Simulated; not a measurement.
# In14SnP16: results and run times by method

The system is a supercell of composition In14SnP16. A run at the HSE06 level (31 atoms, 1×1×1 shifted k mesh) finished in 3.1 min, on 8 threads of an Arm Neoverse V1, building on an earlier run. Every run below took under five minutes.

Cell: 31 atoms, edges of 10.233 Å, angles of 109.5°, 26.61 Å³ per atom. Single points with forces, computed with an electronic-structure code. Settings: a 1×1×1 shifted k mesh; spin-polarised; total moment held. Each run used 8 threads of an Arm Neoverse V1.

| Method | Basis | Gap (eV) | Largest force (eV/Å) | Net moment (μB) | Wall time | Notes |
| --- | --- | --- | --- | --- | --- | --- |
| LDA | PAW (an earlier set), 420 eV | 0.20 | 0.244 | 2.00 | 11 s |  |
| PBE | PAW (an earlier set), 550 eV | 0.24 | 0.015 | 2.00 | 17 s |  |
| r²SCAN | PAW (an earlier set), 500 eV | 0.37 | 0.219 | 2.00 | 25 s |  |
| HSE06 | PAW (an earlier set), 420 eV | – | 0.280 | – | 3.1 min | started from an earlier run; also populations, field gradients and analysis of states |

No ratio to PBE is drawn for r²SCAN or HSE06, since the runs differ in settings. At one k point in this cell, the results of HSE06 may be off.

The HSE06 run was launched with `dft run input.yaml --threads 8 --pin off --max-ram 19783MiB --backend cpu --events-out ev --progress --plain --runs-dir out`.

Each time is the wall time of a single run on a shared host, where other jobs can slow it. The program was a development build of December 2026, and later builds may differ in speed. With spin, its times can include a search for a lower state. Gaps lie between the cell's highest filled and lowest empty level on the k mesh. The 1×1×1 mesh is coarse, and a denser one would cost more. Results belong to these settings; their convergence is not shown here.
